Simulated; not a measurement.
NaGe: results and run times by method

NaGe has 2 atoms, and is taken here with a charge of +1 and with spin multiplicity 5, which need not be its ground state. A run at the full CI/cc-pVDZ level (45 basis functions) finished in 1.6 s, on 1 thread of an Arm Neoverse V1. Every run below took under a minute.

Neighbour distances: Na–Ge 3.21 Å. Single points, computed with an electronic-structure code. Each run used 1 thread of an Arm Neoverse V1.

Method          Basis                        Energy (hartree)  Correlation energy (hartree)  Wall time  Notes
LDA             aug-cc-pVTZ (109 functions)  −2234.83186       –                             2.1 s      unrestricted
PBE             aug-cc-pVTZ (109 functions)  −2238.42784       –                             4.6 s      unrestricted
r²SCAN          aug-cc-pVTZ (109 functions)  −2238.84381       –                             9.5 s      unrestricted; also forces
HF              aug-cc-pVTZ (109 functions)  −2236.92941       –                             1.6 s      unrestricted
B3LYP           aug-cc-pVTZ (109 functions)  −2238.91259       –                             5.5 s      unrestricted
CAM-B3LYP       aug-cc-pVTZ (109 functions)  −2238.96404       –                             6.5 s      unrestricted
ωB97M-V         aug-cc-pVTZ (109 functions)  −2238.74030       –                             24 s       unrestricted; also forces
B2PLYP          aug-cc-pVTZ (109 functions)  −2238.34488       –                             7.5 s      19 frozen orbitals; unrestricted
MP2             cc-pVDZ (45 functions)       −2236.88014       −0.02945                      1.1 s      10 frozen orbitals; unrestricted
RPA@PBE         aug-cc-pVTZ (109 functions)  −2236.98823       −0.07673                      5.5 s      19 frozen orbitals; unrestricted
SC-NEVPT2(4,7)  def2-SVP (47 functions)      −2236.57491       –                             1.3 s      frozen core; restricted open-shell
CCSD(T)         aug-cc-pVTZ (109 functions)  −2236.95474       −0.02531                      19 s       19 frozen orbitals; unrestricted; also forces
CCSDT(Q)        aug-cc-pVTZ (109 functions)  −2236.95488       −0.02544                      49 s       19 frozen orbitals; unrestricted
full CI         cc-pVDZ (45 functions)       −2236.86906       –                             1.6 s      19 frozen orbitals; restricted open-shell

No ratio to PBE/aug-cc-pVTZ is drawn for the higher levels, because of different settings or searches for a lower state. CCSDT(Q)/aug-cc-pVTZ lies 0.14 millihartree below CCSD(T)/aug-cc-pVTZ.

The full CI/cc-pVDZ run was launched with:
    dft run in.yaml --threads 1 --pin off --events-out ev --progress --plain --max-ram 2393MiB

Each time is the wall time of a single run on a host shared with other jobs, which makes it rough. The program was a development build of December 2026, and later builds may differ in speed. Unless noted, its times include a search for a lower state from other starts. Results belong to these settings; their convergence is not shown here.
